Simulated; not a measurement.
# The cost of calculations on TaN2H5SO

TaN2H5SO (SMILES [NH2][Ta]([NH2])([OH])=[S]) has 10 atoms, and is taken here as neutral and with spin multiplicity 1. A run at the CCSD(T)/def2-TZVPP level (261 basis functions) finished in 17 s, on one NVIDIA H100 GPU and 2 threads of an AMD EPYC 7R13 (Zen 3). Every run below took under a minute.

Neighbour distances include: Ta–S 2.17 Å, Ta–O 1.90 Å, Ta–N 1.97 Å, O–H 0.96 Å. Single points, run with an electronic-structure code. Settings: core potential.

| Method | Basis | Energy (hartree) | Correlation energy (hartree) | HOMO–LUMO gap (eV) | Dipole (D) | Wall time | Hardware | Notes |
| --- | --- | --- | --- | --- | --- | --- | --- | --- |
| LDA | def2-TZVPP (261 functions) | −640.34404 | – | 4.35 | – | 2.6 s | 2 threads, AMD EPYC 7R13 (Zen 3) |  |
| revPBE-D4 | def2-TZVPP (261 functions) | −643.21611 | – | 4.37 | – | 3.9 s | 2 threads, AMD EPYC 7R13 (Zen 3) |  |
| B97M-V | def2-TZVPP (261 functions) | −643.12301 | – | 4.91 | – | 16 s | 2 threads, AMD EPYC 7R13 (Zen 3) |  |
| r²SCAN-D4 | def2-TZVPP (261 functions) | −643.17532 | – | 4.79 | 3.43 | 9.0 s | 2 threads, AMD EPYC 7R13 (Zen 3) | also forces |
| HSE06-D4 | def2-TZVPP (261 functions) | −642.88985 | – | 5.57 | – | 6.5 s | 2 threads, AMD EPYC 7R13 (Zen 3) |  |
| PBE0-D4 | def2-TZVPP (261 functions) | −642.90737 | – | 6.34 | – | 7.0 s | 2 threads, AMD EPYC 7R13 (Zen 3) |  |
| ωB97X-V | def2-TZVPP (261 functions) | −643.09973 | – | 10.76 | – | 16 s | 2 threads, AMD EPYC 7R13 (Zen 3) |  |
| B2PLYP | def2-TZVPP (261 functions) | −642.89412 | – | – | – | 12 s | 2 threads, AMD EPYC 7R13 (Zen 3) | 8 frozen orbitals |
| MP2 | def2-QZVPP (472 functions) | −642.29224 | −1.37608 | – | – | 14 s | 1 × NVIDIA H100 + 2 threads, AMD EPYC 7R13 (Zen 3) | 8 frozen orbitals |
| RPA@PBE | def2-TZVPP (261 functions) | −642.72636 | −1.91041 | – | – | 14 s | 2 threads, AMD EPYC 7R13 (Zen 3) | 8 frozen orbitals |
| CCSD(T) | def2-TZVPP (261 functions) | −642.21807 | −1.32276 | – | – | 17 s | 1 × NVIDIA H100 + 2 threads, AMD EPYC 7R13 (Zen 3) | 8 frozen orbitals |

At the same numerical settings on the same kind of machine, PBE0-D4/def2-TZVPP took about 2.7 times as long as LDA/def2-TZVPP, B2PLYP/def2-TZVPP about 4.4 times and RPA@PBE/def2-TZVPP about 5.2 times. No ratio to LDA/def2-TZVPP is drawn for r²SCAN-D4/def2-TZVPP, MP2/def2-QZVPP or CCSD(T)/def2-TZVPP, since the runs differ in hardware or settings.

The CCSD(T)/def2-TZVPP run was launched with `dft run in.yaml --threads 2 --pin off --events-out ev --progress --plain --max-ram 32768MiB --backend cuda --devices 0, --max-vram 18GiB`.

Times are wall-clock times, each measured once on a host shared with other jobs, which makes it rough. Other jobs may have used the GPU too. The times of the program are those of a development build of December 2026. Unless noted, its times include a search for a lower state from other starts. Results belong to these settings; their convergence is not shown here.
